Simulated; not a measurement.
# BSiH5S at 6 levels of theory: results, times and hardware

BSiH5S has 8 atoms, and is taken here as neutral and with spin multiplicity 1. A run at the CCSD(T)/def2-TZVPP level (185 basis functions) finished in 35 s, on 2 threads of an Arm Neoverse V1. Every run below took under a minute.

Neighbour distances: B–S 1.74 Å, B–Si 1.99 Å, S–H 1.35 to 1.41 Å, Si–H 1.49 Å. Single points, computed with an electronic-structure code. Settings: def2-TZVPP (185 functions). Each run used 2 threads of an Arm Neoverse V1.
- PBE-D4: 2.1 s; energy −715.06967 hartree
- r²SCAN-D4: 4.3 s; energy −715.36070 hartree
- B3LYP-D4: 3.0 s; energy −715.49055 hartree
- PBE0-D4: 2.6 s; energy −715.13470 hartree, HOMO–LUMO gap 3.28 eV
- ωB97M-V: 9.0 s; energy −715.35372 hartree
- CCSD(T) (11 frozen orbitals): 35 s; energy −714.43408 hartree, correlation energy −0.49735 hartree

At the same numerical settings on the same kind of machine, r²SCAN-D4 took about 2.1 times as long as PBE-D4, ωB97M-V about 4.4 times and CCSD(T) about 17 times.

The CCSD(T) run was launched with `dft run in.yaml --threads 2 --pin off --events-out ev --progress --plain --max-ram 4352MiB`.

Times are wall-clock times, each measured once on a host shared with other jobs, which makes it rough. The times of the program are those of a development build of December 2026. Unless noted, its times include a search for a lower state from other starts. The results hold for the settings shown, and need not be converged.
